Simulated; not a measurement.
# The cost of calculations on CH2AlGeO

CH2AlGeO (SMILES [OH][AlH][C]#[Ge]) has 6 atoms, and is taken here as neutral and with spin multiplicity 2. A run at the r²SCAN-D4/def2-SVP level (88 basis functions) finished in 1.8 s, on 2 threads of an Intel Xeon 6975P-C (Granite Rapids).

Neighbour distances include: Ge–C 1.81 Å, Al–O 1.65 Å, Al–C 1.94 Å, Al–H 1.53 Å. Single points, run with an electronic-structure code. Settings: unrestricted. Hardware for each run: 2 threads of an Intel Xeon 6975P-C (Granite Rapids).
- r²SCAN-D4 (def2-SVP, 88 functions; no search from other starts): 1.8 s; energy −2433.38706 hartree
- HF (STO-3G, 39 functions): 1.1 s; energy −2403.06175 hartree

No cost ratio is given, since the runs differ in settings. ⟨S²⟩ of the unrestricted determinant reaches 1.43, against 0.75 for a pure spin state.

The r²SCAN-D4/def2-SVP run was launched with `dft run input.yaml --threads 2 --pin off --max-ram 4350MiB --events-out events.jsonl --progress --plain --runs-dir runs`.

Each time is the wall time of a single run on a host shared with other jobs, which makes it rough. The times of the program are those of a development build of December 2026. Unless noted, its times include a search for a lower state from other starts. The results hold for the settings shown, and need not be converged.
